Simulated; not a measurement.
How long does CCSD(T) take for CH7ClOSi2?

CH7ClOSi2 (SMILES C[SiH2]O[SiH2]Cl) has 12 atoms, and is taken here as neutral and with spin multiplicity 1. A run at the CCSD(T)/def2-TZVPP level (286 basis functions) needed 6.5 min, on 4 threads of an Arm Neoverse N1.

Neighbour distances include: Si–Cl 2.06 Å, Si–O 1.62 to 1.65 Å, Si–C 1.86 Å, Si–H 1.48 to 1.49 Å. Single points, computed with an electronic-structure code. Each one ran with 4 threads of an Arm Neoverse N1.

Method     Basis                       Energy (hartree)  Correlation energy (hartree)  HOMO–LUMO gap (eV)  Dipole (D)  Wall time  Notes
LDA        def2-TZVPP (286 functions)  −1152.20045       –                             6.38                –           2.6 s
revPBE-D4  def2-TZVPP (286 functions)  −1156.73725       –                             6.70                –           4.3 s
B97M-V     def2-TZVPP (286 functions)  −1156.67819       –                             7.25                –           20 s
r²SCAN-D4  def2-TZVPP (286 functions)  −1156.82206       –                             7.35                0.88        11 s       also forces
BHLYP-D4   def2-TZVPP (286 functions)  −1156.92385       –                             11.08               –           7.5 s
HSE06-D4   def2-TZVPP (286 functions)  −1156.41412       –                             8.08                –           8.0 s
PBE0-D4    def2-TZVPP (286 functions)  −1156.44193       –                             8.86                –           7.5 s
B2PLYP     def2-TZVPP (286 functions)  −1156.50696       –                             –                   –           12 s       17 frozen orbitals
MP2        def2-QZVPP (534 functions)  −1155.38056       −0.91468                      –                   –           46 s       17 frozen orbitals
RPA@PBE    def2-TZVPP (286 functions)  −1155.80408       −1.44295                      –                   –           11 s       17 frozen orbitals
CCSD(T)    def2-TZVPP (286 functions)  −1155.36779       −0.93951                      –                   –           6.5 min    17 frozen orbitals

At the same numerical settings on the same kind of machine, B2PLYP/def2-TZVPP took about 4.4 times as long as LDA/def2-TZVPP, RPA@PBE/def2-TZVPP about 4.2 times and CCSD(T)/def2-TZVPP about 150 times. No ratio to LDA/def2-TZVPP is drawn for r²SCAN-D4/def2-TZVPP or MP2/def2-QZVPP, since the runs differ in settings.

The CCSD(T)/def2-TZVPP run was launched with:
    dft run in.yaml --threads 4 --pin off --events-out ev --progress --plain --max-ram 10444MiB

Times are wall-clock times, each measured once on a shared host, where other jobs can slow it. The program was a development build of December 2026, and later builds may differ in speed. Unless noted, its times include a search for a lower state from other starts. The results hold for the settings shown, and need not be converged.
